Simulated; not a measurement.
CH3AlClMg at 2 levels of theory: results, times and hardware

CH3AlClMg has 7 atoms, and is taken here with a charge of −1 and with spin multiplicity 1. A run at the r²SCAN-D4/def2-SVPD level (116 basis functions) finished in 2.1 s, on 2 threads of an Arm Neoverse V2. Every run below took under ten seconds.

Neighbour distances include: Al–Cl 2.18 Å, Mg–Cl 2.57 Å, Mg–Al 2.88 Å, Al–C 1.93 Å. Single points, computed with an electronic-structure code. Each one ran with 2 threads of an Arm Neoverse V2.

Method     Basis                      Energy (hartree)  Wall time  Notes
r²SCAN-D4  def2-SVPD (116 functions)  −942.14689        2.1 s      no search from other starts
HF         STO-3G (35 functions)      −929.61515        0.10 s

No cost ratio is given, since the runs differ in settings.

The r²SCAN-D4/def2-SVPD run was launched with:
    dft run input.yaml --threads 2 --pin off --max-ram 4350MiB --events-out events.jsonl --progress --plain --runs-dir runs

Times are wall-clock times, each measured once on a shared host, where other jobs can slow it. The program was a development build of December 2026, and later builds may differ in speed. Unless noted, its times include a search for a lower state from other starts. Results belong to these settings; their convergence is not shown here.
